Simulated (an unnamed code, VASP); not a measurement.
The cost of calculations on Ga4Al12N16

The system is an interface cell of composition Ga4Al12N16. A run at the HSE06 level (32 atoms, 3×4×1 k mesh) needed 89 s in the unnamed code, on 7 threads of an Arm Neoverse V2.

Cell: 32 atoms, edges of 5.073, 3.114 and 21.692 Å, angles of 90°. Single point with forces, populations and analysis of states, run with the unnamed code. Settings: plane waves to 420 eV with PAW; a 3×4×1 k mesh; no spin polarisation. HSE06 took 89 s on 7 threads of an Arm Neoverse V2. Result: gap 4.32 eV, largest force 0.066 eV/Å.

The cell is the same as above. Single point with forces and stress, run with VASP 6.6.1. Settings: plane waves to 520 eV with PAW (Al, Ga_d, N); a 4×6×1 k mesh; no spin polarisation; PBEsol, with 1 MPI rank on an AMD EPYC (Zen 5). Result: gap 2.95 eV, largest force 0.014 eV/Å.

The HSE06 run was launched with:
    dft run in.yaml --threads 7 --pin off --max-ram 13300MiB --runs-dir r --events-out ev --progress --plain

Times are wall-clock times, each measured once on a host shared with other jobs, which makes it rough. The unnamed code was a development build of December 2026, and later builds may differ in speed. Gaps lie between the cell's highest filled and lowest empty level on the k mesh. Results belong to these settings; their convergence is not shown here.
